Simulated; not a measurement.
# Timings for BHSO: PBE, CCSD(T) and more

BHSO has 4 atoms, and is taken here as neutral and with spin multiplicity 1. A run at the CCSD(T)/def2-TZVPP level (118 basis functions) finished in 6.0 s, on 2 threads of an Arm Neoverse N1.

Neighbour distances: S–O 1.49 Å, B–S 1.66 Å, B–H 1.18 Å. Single points, computed with an electronic-structure code. Settings: def2-TZVPP (118 functions). Each one ran with 2 threads of an Arm Neoverse N1.
- PBE-D4: 2.6 s; energy −498.54047 hartree
- r²SCAN-D4: 3.0 s; energy −498.74005 hartree
- B3LYP-D4: 1.7 s; energy −498.84279 hartree
- PBE0-D4: 1.7 s; energy −498.56172 hartree, HOMO–LUMO gap 3.53 eV
- ωB97M-V: 6.0 s; energy −498.75975 hartree
- CCSD(T) (7 frozen orbitals): 6.0 s; energy −498.14436 hartree, correlation energy −0.55079 hartree

On like hardware and at like settings, r²SCAN-D4 took about 1.1 times as long as PBE-D4, ωB97M-V about 2.3 times and CCSD(T) about 2.3 times.

The CCSD(T) run was launched with `dft run in.yaml --threads 2 --pin off --events-out ev --progress --plain --max-ram 4352MiB`.

Times are wall-clock times, each measured once on a shared host, where other jobs can slow it. The times of the program are those of a development build of December 2026. Unless noted, its times include a search for a lower state from other starts. Results belong to these settings; their convergence is not shown here.
